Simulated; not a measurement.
# What PBE and CCSD(T) cost for CH5LiSn

CH5LiSn has 8 atoms, and is taken here as neutral and with spin multiplicity 1. A run at the CCSD(T)/def2-TZVPP level (170 basis functions) finished in 55 s, on 2 threads of an Arm Neoverse V1. Every run below took under a minute.

Neighbour distances include: Sn–C 1.98 Å, Li–Sn 3.27 Å, Li–C 1.90 Å, Sn–H 1.71 to 1.73 Å. No bond of normal length joins CH3LiSn and H2, which come within 2.06 Å. Single points, run with an electronic-structure code. Settings: def2-TZVPP (170 functions); core potential. Each run used 2 threads of an Arm Neoverse V1.

| Method | Energy (hartree) | Correlation energy (hartree) | HOMO–LUMO gap (eV) | Wall time | Notes |
| --- | --- | --- | --- | --- | --- |
| PBE-D4 | −262.74058 | – | – | 2.0 s |  |
| r²SCAN-D4 | −262.87277 | – | – | 3.9 s |  |
| B3LYP-D4 | −262.92360 | – | – | 2.5 s |  |
| PBE0-D4 | −262.75571 | – | 4.09 | 2.5 s |  |
| ωB97M-V | −262.72555 | – | – | 9.0 s |  |
| CCSD(T) | −262.07935 | −0.63057 | – | 55 s | 5 frozen orbitals |

On like hardware and at like settings, r²SCAN-D4 took about 2.0 times as long as PBE-D4, ωB97M-V about 4.6 times and CCSD(T) about 28 times.

The CCSD(T) run was launched with `dft run in.yaml --threads 2 --pin off --events-out ev --progress --plain --max-ram 4352MiB`.

Times are wall-clock times, each measured once on a shared host, where other jobs can slow it. The program was a development build of December 2026, and later builds may differ in speed. Unless noted, its times include a search for a lower state from other starts. Results belong to these settings; their convergence is not shown here.
